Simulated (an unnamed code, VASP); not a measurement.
# Timings for Rb2KMoF6: PBE, PBE0 and more

The system is a crystal of composition Rb2KMoF6.

Starting cell: 10 atoms, space group Fm-3m, edges of 6.301 Å, angles of 60°, 17.69 Å³ per atom. Relaxations of cell and atoms, computed with the unnamed code.

| Method | Basis | k mesh | Relaxed volume (Å³/atom) | Gap (eV) | Net moment (μB) | Wall time | Hardware | Notes |
| --- | --- | --- | --- | --- | --- | --- | --- | --- |
| PBE | PAW, 420 eV | 4×4×4 | 19.46 | 1.73 | 3.00 | 71 s | 1 thread, Arm Neoverse V1 | spin-polarised; also populations |
| r²SCAN | PAW (an earlier set), 500 eV | 6×6×6 | 18.51 | none | – | 25 s | 4 threads, Intel Xeon Platinum 8488C (Sapphire Rapids) | no spin polarisation |

No cost ratio is given, since the runs differ in hardware and settings.

Another cell: 10 atoms, space group Fm-3m, edges of 6.328 Å, angles of 60°, 17.92 Å³ per atom. Single point with forces, stress and fields on a grid, run with VASP 6.6.1. Settings: plane waves to 520 eV with PAW (F, K_sv, Mo_sv, Rb_sv); a 2×2×2 k mesh; no spin polarisation; PBE0 (PRECFOCK = Fast). Result: no gap, pressure 2.2 GPa, largest force 0.061 eV/Å.

PBE0 includes a first step with PBE.

Each step of the PBE0 run was launched with `mpirun -np 1 vasp_std > vasp.out`.

Times are wall-clock times, each measured once on a shared host, where other jobs can slow it. The unnamed code was a development build of December 2026, and later builds may differ in speed. Gaps are read on the k mesh, which can miss the band edges. The 2×2×2 mesh is coarse, and a denser one would cost more. The results hold for the settings shown, and need not be converged.
